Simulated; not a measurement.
# The cost of calculations on BaZn

The system is a crystal of composition BaZn. A run at the r²SCAN level (2 atoms, 14×14×14 k mesh) finished in 85 s, on 1 thread of an Intel Xeon Platinum 8259CL (Cascade Lake). Every run below took under five minutes.

Cell: 2 atoms, space group Pm-3m, edges of 4.102, 4.102 and 4.097 Å, angles of 90°, 34.46 Å³ per atom. Single points with forces, stress, bands on a path, DOS, Bader charges and populations, run with an electronic-structure code. Settings: a 14×14×14 k mesh; no spin polarisation. Each one ran with 1 thread of an Intel Xeon Platinum 8259CL (Cascade Lake).
- PBE (plane waves to 420 eV with PAW): 54 s; no gap, pressure 0.0 GPa
- r²SCAN (plane waves to 500 eV with PAW; also fields on a grid): 85 s; no gap, pressure −0.3 GPa

No cost ratio is given, since the runs differ in settings.

The r²SCAN run was launched with `dft run input.yaml --threads 1 --pin off --max-ram 2560MiB --backend cpu --events-out ev --progress --plain --runs-dir out`.

Each time is the wall time of a single run on a host shared with other jobs, which makes it rough. The times of the program are those of a development build of December 2026. Results belong to these settings; their convergence is not shown here.
